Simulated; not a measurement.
# The cost of calculations on Cu8Se

Cu8Se has 9 atoms, and is taken here as neutral and with spin multiplicity 1. A run at the PBE0-D4/def2-SVP level (280 basis functions) finished in 37 s, on 4 threads of an Arm Neoverse V2, building on an earlier run. Every run below took under a minute.

Neighbour distances: Cu–Se 2.35 to 2.40 Å, Cu–Cu 2.32 to 3.00 Å. Single points, run with an electronic-structure code. Settings: def2-SVP (280 functions); no search from other starts; started from an earlier run. Each run used 4 threads of an Arm Neoverse V2.

| Method | Energy (hartree) | HOMO–LUMO gap (eV) | Dipole (D) | Wall time | Notes |
| --- | --- | --- | --- | --- | --- |
| PBE-D4 | −15521.60166 | 0.84 | 2.81 | 15 s | also forces |
| r²SCAN-D4 | −15523.81901 | 0.98 | – | 34 s |  |
| PBE0-D4 | −15521.64174 | 2.13 | – | 37 s |  |

No ratio to PBE-D4 is drawn for r²SCAN-D4 or PBE0-D4, since the runs differ in settings.

The PBE0-D4 run was launched with `dft run in.yaml --threads 4 --pin off --events-out ev --progress --plain --max-ram 6963MiB`.

Times are wall-clock times, each measured once on a shared host, where other jobs can slow it. The times of the program are those of a development build of December 2026. The results hold for the settings shown, and need not be converged.
